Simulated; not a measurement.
The cost of calculations on CH6BNaSe

CH6BNaSe has 10 atoms, and is taken here as neutral and with spin multiplicity 1. A run at the r²SCAN-D4/def2-SVP level (105 basis functions) took 1.9 s, on 2 threads of an Arm Neoverse V2. Every run below took under ten seconds.

Neighbour distances include: Na–Se 2.93 Å, C–Se 1.98 Å, Na–C 2.88 Å, Na–B 2.69 Å. Single points, run with an electronic-structure code. Each one ran with 2 threads of an Arm Neoverse V2.

Method     Basis                     Energy (hartree)  Wall time  Notes
r²SCAN-D4  def2-SVP (105 functions)  −2629.83043       1.9 s      no search from other starts
HF         STO-3G (43 functions)     −2598.53381       0.16 s

No cost ratio is given, since the runs differ in settings.

The r²SCAN-D4/def2-SVP run was launched with:
    dft run input.yaml --threads 2 --pin off --max-ram 4350MiB --events-out events.jsonl --progress --plain --runs-dir runs

Each time is the wall time of a single run on a host shared with other jobs, which makes it rough. The program was a development build of December 2026, and later builds may differ in speed. Unless noted, its times include a search for a lower state from other starts. Results belong to these settings; their convergence is not shown here.
